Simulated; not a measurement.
# How long does RPA@PBE take for C6O6Ru2Se2?

C6O6Ru2Se2 has 16 atoms, and is taken here as neutral and with spin multiplicity 1. A run at the RPA@PBE/def2-TZVP level (548 basis functions) finished in 14 s, on one NVIDIA H100 GPU and 2 threads of an AMD EPYC 7R13 (Zen 3), building on an earlier run. Every run below took under a minute.

Neighbour distances include: Ru–Ru 2.74 Å, Ru–Se 2.55 Å, Se–Se 2.35 Å, Ru–C 1.88 to 1.91 Å. Single points, computed with an electronic-structure code. Settings: no search from other starts.

| Method | Basis | Energy (hartree) | Correlation energy (hartree) | HOMO–LUMO gap (eV) | Dipole (D) | Wall time | Hardware | Notes |
| --- | --- | --- | --- | --- | --- | --- | --- | --- |
| PBE-D4 | def2-TZVP (548 functions) | −5672.26460 | – | 2.42 | – | 7.5 s | 1 × NVIDIA H100 + 2 threads, AMD EPYC 7R13 (Zen 3) | density fitting; core potential; started from an earlier run |
| r²SCAN-D4 | def2-TZVP (548 functions) | −5673.33419 | – | 2.66 | – | 6.5 s | 1 × NVIDIA H100 + 2 threads, AMD EPYC 7R13 (Zen 3) | density fitting; core potential; started from an earlier run |
| HF | STO-3G (150 functions) | −14210.28757 | – | 10.05 | – | 13 s | 2 threads, AMD EPYC 7R13 (Zen 3) |  |
| CAM-B3LYP-D4 | def2-TZVP (548 functions) | −5673.43202 | – | 6.34 | – | 12 s | 1 × NVIDIA H100 + 2 threads, AMD EPYC 7R13 (Zen 3) | density fitting; core potential; started from an earlier run |
| PBE0-D4 | def2-TZVP (548 functions) | −5672.24056 | – | 4.17 | 1.68 | 12 s | 1 × NVIDIA H100 + 2 threads, AMD EPYC 7R13 (Zen 3) | density fitting; core potential; started from an earlier run; also forces |
| r²SCANh-D4 | def2-TZVP (548 functions) | −5673.21223 | – | 3.32 | – | 11 s | 1 × NVIDIA H100 + 2 threads, AMD EPYC 7R13 (Zen 3) | density fitting; core potential; started from an earlier run |
| MP2 | def2-TZVP (548 functions) | −5668.85085 | −4.06304 | – | – | 15 s | 1 × NVIDIA H100 + 2 threads, AMD EPYC 7R13 (Zen 3) | 30 frozen orbitals; core potential; started from an earlier run |
| RPA@PBE | def2-TZVP (548 functions) | −5670.16621 | −5.65408 | – | – | 14 s | 1 × NVIDIA H100 + 2 threads, AMD EPYC 7R13 (Zen 3) | 30 frozen orbitals; core potential; started from an earlier run |

No ratio to PBE-D4/def2-TZVP is drawn for the higher levels, because of different settings or a start from an earlier run.

The RPA@PBE/def2-TZVP run was launched with `dft run in.yaml --threads 2 --pin off --events-out ev --progress --plain --max-ram 32768MiB --backend cuda --devices 0, --max-vram 18GiB`.

Times are wall-clock times, each measured once on a shared host, where other jobs can slow it. Other jobs may have used the GPU too. The program was a development build of December 2026, and later builds may differ in speed. The results hold for the settings shown, and need not be converged.
